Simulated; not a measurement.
# What PBE and CCSDT(Q) cost for Al2HF

Al2HF has 4 atoms, and is taken here as neutral and with spin multiplicity 1. A run at the CCSDT(Q)/cc-pVTZ level (112 basis functions) needed 11 s, on one NVIDIA H100 GPU and 2 threads of an AMD EPYC 7R13 (Zen 3).

Neighbour distances: Al–Al 2.67 Å, Al–F 1.66 Å, Al–H 1.80 Å. Single points, run with an electronic-structure code.

| Method | Basis | Energy (hartree) | Correlation energy (hartree) | Wall time | Hardware | Notes |
| --- | --- | --- | --- | --- | --- | --- |
| PBE | cc-pVTZ (112 functions) | −585.01128 | – | 2.9 s | 1 thread, AMD EPYC 7R13 (Zen 3) | unrestricted |
| r²SCAN | cc-pVTZ (112 functions) | −585.27700 | – | 13 s | 1 thread, AMD EPYC 7R13 (Zen 3) | unrestricted |
| HF | cc-pVTZ (112 functions) | −583.93275 | – | 9.0 s | 1 thread, AMD EPYC 7R13 (Zen 3) | unrestricted |
| B3LYP | cc-pVTZ (112 functions) | −585.42418 | – | 3.4 s | 1 thread, AMD EPYC 7R13 (Zen 3) | unrestricted |
| PBE0 | cc-pVTZ (112 functions) | −585.05230 | – | 3.6 s | 1 thread, AMD EPYC 7R13 (Zen 3) | unrestricted |
| ωB97M-V | cc-pVTZ (112 functions) | −585.32634 | – | 11 s | 1 thread, AMD EPYC 7R13 (Zen 3) | unrestricted |
| PBE-QIDH | cc-pVTZ (112 functions) | −584.85916 | – | 9.0 s | 1 thread, AMD EPYC 7R13 (Zen 3) | 11 frozen orbitals; unrestricted |
| MP2 | 6-31G (37 functions) | −583.98368 | −0.19042 | 1.5 s | 1 thread, AMD EPYC | 11 frozen orbitals |
| RPA@PBE | cc-pVTZ (112 functions) | −584.55279 | −0.65378 | 5.5 s | 1 thread, AMD EPYC 7R13 (Zen 3) | 11 frozen orbitals; unrestricted |
| MRCISD+Q(8,8) | cc-pVDZ (55 functions) | −584.21228 | – | 2.0 min | 1 thread, AMD EPYC | frozen core |
| CCSD(T) | cc-pVTZ (112 functions) | −584.35890 | −0.42679 | 3.7 s | 1 thread, AMD EPYC 7R13 (Zen 3) | 11 frozen orbitals |
| CCSDT(Q) | STO-3G (24 functions) | −576.64555 | −0.10583 | 8.5 s | 1 thread, AMD EPYC | 11 frozen orbitals; unrestricted; no search from other starts |
| CCSDT(Q) | cc-pVTZ (112 functions) | −584.36073 | −0.42862 | 11 s | 1 × NVIDIA H100 + 2 threads, AMD EPYC 7R13 (Zen 3) | 11 frozen orbitals |

No ratio to PBE/cc-pVTZ is drawn for the higher levels, because of different hardware or settings or searches for a lower state. ⟨S²⟩ of the unrestricted determinant reaches 0.25, against 0.00 for a pure spin state. CCSDT(Q)/cc-pVTZ lies 1.83 millihartree below CCSD(T)/cc-pVTZ.

The CCSDT(Q)/cc-pVTZ run was launched with `dft run in.yaml --threads 2 --pin off --events-out ev --progress --plain --max-ram 16896MiB --backend cuda --devices 0, --max-vram 18GiB`.

Times are wall-clock times, each measured once on a shared host, where other jobs can slow it. Other jobs may have used the GPU too. The times of the program are those of a development build of December 2026. Unless noted, its times include a search for a lower state from other starts. The results hold for the settings shown, and need not be converged.
